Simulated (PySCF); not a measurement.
# Timings for C8H8S: ωB97X and PBE0

C8H8S (SMILES C=C1C=C(C(C)=S)C1=C) has 17 atoms, and is taken here as neutral and with spin multiplicity 1. An NMR calculation at the PBE0/pcSseg-1 level (200 basis functions) took 56 s in PySCF, on 1 thread of an Arm Neoverse N1.

Neighbour distances: C–S 1.64 Å, C–C 1.32 to 1.49 Å, C–H 1.07 to 1.09 Å. NMR calculations with field gradients, run with PySCF 2.14.0 (with in-house routines). Settings: density fitting. Each one ran with 1 thread of an Arm Neoverse N1.
- PBE0 (pcSseg-1, 200 functions; also a triplet excitation): 56 s; mean C shielding 46.4 ppm, mean H shielding 26.72 ppm, HOMO–LUMO gap 3.40 eV
- ωB97X (IGLO-II, 259 functions): 94 s; mean C shielding 50.9 ppm, mean H shielding 27.40 ppm, HOMO–LUMO gap 7.73 eV

No ratio is drawn from the two times, since the runs differ in settings.

Times are wall-clock times, each measured once on a host shared with other jobs, which makes it rough. The results hold for the settings shown, and need not be converged.
